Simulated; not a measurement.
# The cost of calculations on C3H7NSi

C3H7NSi (SMILES CC#C[SiH2]N) has 12 atoms, and is taken here as neutral and with spin multiplicity 1. A run at the r²SCAN-D4/def2-SVP level (109 basis functions) took 1.9 s, on 2 threads of an Intel Xeon at 2.7 GHz. Every run below took under ten seconds.

Neighbour distances include: Si–N 1.73 Å, Si–C 1.85 Å, C–C 1.21 to 1.45 Å, Si–H 1.46 Å. Single points, computed with an electronic-structure code. Hardware for each run: 2 threads of an Intel Xeon at 2.7 GHz.

| Method | Basis | Energy (hartree) | Wall time | Notes |
| --- | --- | --- | --- | --- |
| r²SCAN-D4 | def2-SVP (109 functions) | −462.39354 | 1.9 s | no search from other starts |
| HF | STO-3G (36 functions) | −455.58756 | 0.28 s |  |

No ratio is drawn from the two times, since the runs differ in settings.

The r²SCAN-D4/def2-SVP run was launched with `dft run input.yaml --threads 2 --pin off --max-ram 4350MiB --events-out events.jsonl --progress --plain --runs-dir runs`.

Times are wall-clock times, each measured once on a shared host, where other jobs can slow it. The times of the program are those of a development build of December 2026. Unless noted, its times include a search for a lower state from other starts. Results belong to these settings; their convergence is not shown here.
